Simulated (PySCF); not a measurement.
# The cost of calculations on GaSiH4OBr

GaSiH4OBr (SMILES [SiH3][O][GaH][Br]) has 8 atoms, and is taken here as neutral and with spin multiplicity 1. A run at the MP2/6-31G** level (116 basis functions) needed 86 s in PySCF, on 1 thread of an Intel Xeon at 2.7 GHz. Every run below took under five minutes.

Neighbour distances include: Ga–Br 2.28 Å, Ga–O 1.77 Å, Si–O 1.64 Å, Ga–H 1.54 Å. Single points with forces, computed with PySCF 2.14.0. Hardware for each run: 1 thread of an Intel Xeon at 2.7 GHz.

| Method | Basis | Energy (hartree) | Correlation energy (hartree) | HOMO–LUMO gap (eV) | Dipole (D) | Wall time | Notes |
| --- | --- | --- | --- | --- | --- | --- | --- |
| BLYP | STO-3G (54 functions) | −4810.79793 | – | 0.07 | 1.63 | 39 s |  |
| HF | def2-SVP (116 functions) | −4861.20541 | – | 12.98 | 1.32 | 18 s |  |
| B3LYP | 6-31G* (112 functions) | −4865.74537 | – | 6.54 | 1.13 | 71 s | Cartesian functions |
| PBE0 | def2-SVP (116 functions) | −4864.77641 | – | 7.10 | 1.17 | 59 s |  |
| MP2 | 6-31G** (116 functions) | −4862.07184 | −0.76902 | – | – | 86 s | 24 frozen orbitals |

At the same numerical settings on the same kind of machine, PBE0/def2-SVP took about 3.3 times as long as HF/def2-SVP. No ratio to HF/def2-SVP is drawn for B3LYP/6-31G* or MP2/6-31G**, since the runs differ in settings.

The MP2/6-31G** run was launched with `OMP_NUM_THREADS=1 python run.py`.

Each time is the wall time of a single run on a host shared with other jobs, which makes it rough. Results belong to these settings; their convergence is not shown here.
